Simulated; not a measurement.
# Timings for HfSi5: BLYP, CCSD(T) and more

HfSi5 has 6 atoms, and is taken here as neutral and with spin multiplicity 1. A run at the CCSD(T)/def2-TZVP level (225 basis functions) took 96 s, on 4 threads of an Arm Neoverse V2, building on an earlier run. Every run below took under five minutes.

Neighbour distances: Hf–Si 2.57 to 2.93 Å, Si–Si 2.19 to 2.27 Å. Single points, run with an electronic-structure code. Settings: def2-TZVP (225 functions); no search from other starts; core potential; started from an earlier run. Each run used 4 threads of an Arm Neoverse V2.

| Method | Energy (hartree) | Correlation energy (hartree) | HOMO–LUMO gap (eV) | Wall time | Notes |
| --- | --- | --- | --- | --- | --- |
| BLYP-D4 | −1495.42045 | – | 0.85 | 3.3 s |  |
| revPBE-D4 | −1495.21972 | – | 0.94 | 3.1 s |  |
| r²SCAN-D4 | −1495.30930 | – | 1.13 | 7.5 s |  |
| PBE0-D4 | −1494.80772 | – | 2.24 | 7.5 s |  |
| CCSD(T) | −1492.91013 | −0.95383 | – | 96 s | 25 frozen orbitals |

No ratio to BLYP-D4 is drawn for r²SCAN-D4, PBE0-D4 or CCSD(T), because of a start from an earlier run.

The CCSD(T) run was launched with `dft run in.yaml --threads 4 --pin off --events-out ev --progress --plain --max-ram 4787MiB`.

Times are wall-clock times, each measured once on a host shared with other jobs, which makes it rough. The times of the program are those of a development build of December 2026. Results belong to these settings; their convergence is not shown here.
